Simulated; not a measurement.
# Timings for ZrIn2Br6: PBE, HSE06 and more

The system is a crystal of composition ZrIn2Br6. A run at the HSE06 level (18 atoms, 2×2×2 k mesh) needed 46 s, on one NVIDIA H100 GPU and 4 threads of an AMD EPYC 7R13 (Zen 3). Every run below took under five minutes.

Cell: 18 atoms, space group P4/mnc, edges of 7.206, 7.206 and 10.891 Å, angles of 90°, 31.42 Å³ per atom. Single points with forces, stress and bands on a path, computed with an electronic-structure code. Settings: no spin polarisation. Each one ran with one NVIDIA H100 GPU and 4 threads of an AMD EPYC 7R13 (Zen 3).
- PBE (plane waves to 420 eV with PAW; 4×4×2 mesh): 4.4 s; gap 2.12 eV, pressure 1.5 GPa, largest force 0.032 eV/Å
- r²SCAN (plane waves to 500 eV with PAW; 4×4×2 mesh): 4.6 s; gap 2.36 eV, pressure 0.8 GPa, largest force 0.019 eV/Å
- HSE06 (plane waves to 420 eV with PAW; 2×2×2 mesh): 46 s; gap 2.92 eV, pressure 1.1 GPa, largest force 0.190 eV/Å
- PBE0 (plane waves to 420 eV with PAW; 2×2×2 mesh): 61 s; gap 3.63 eV, pressure 1.0 GPa, largest force 0.184 eV/Å

No ratio to PBE is drawn for r²SCAN, HSE06 or PBE0, since the runs differ in settings.

Starting cell: 18 atoms, space group P4/mnc, edges of 7.253, 7.253 and 10.972 Å, angles of 90°, 32.07 Å³ per atom. Relaxation of cell and atoms, computed with an electronic-structure code. Settings: plane waves to 500 eV with PAW; a 4×4×2 k mesh; no spin polarisation. r²SCAN+rVV10 took 23 s on one NVIDIA H100 GPU and 4 threads of an AMD EPYC 7R13 (Zen 3). Result: relaxed volume 31.42 Å³/atom, gap 2.34 eV.

Each time is the wall time of a single run on a host shared with other jobs, which makes it rough. Other jobs may have used the GPU too. The times of the program are those of a development build of December 2026. Gaps are read on the k mesh, which can miss the band edges. The results hold for the settings shown, and need not be converged.
